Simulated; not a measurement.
# Timings for SbN2H4OCl: HF and r²SCAN

SbN2H4OCl (SMILES ON[NH][SbH][Cl]) has 9 atoms, and is taken here as neutral and with spin multiplicity 1. A run at the r²SCAN-D4/def2-SVP level (106 basis functions) finished in 2.5 s, on 2 threads of an Arm Neoverse V2. Every run below took under ten seconds.

Neighbour distances include: Sb–Cl 2.36 Å, Sb–N 2.08 Å, N–O 1.45 Å, N–N 1.38 Å. Single points, computed with an electronic-structure code. Hardware for each run: 2 threads of an Arm Neoverse V2.

| Method | Basis | Energy (hartree) | HOMO–LUMO gap (eV) | Wall time | Notes |
| --- | --- | --- | --- | --- | --- |
| r²SCAN-D4 | def2-SVP (106 functions) | −887.20632 | 3.94 | 2.5 s | no search from other starts; core potential |
| HF | STO-3G (55 functions) | −6889.57965 | – | 0.52 s |  |

No cost ratio is given, since the runs differ in settings.

The r²SCAN-D4/def2-SVP run was launched with `dft run input.yaml --threads 2 --pin off --max-ram 4350MiB --events-out events.jsonl --progress --plain --runs-dir runs`.

Each time is the wall time of a single run on a shared host, where other jobs can slow it. The program was a development build of December 2026, and later builds may differ in speed. Unless noted, its times include a search for a lower state from other starts. The results hold for the settings shown, and need not be converged.
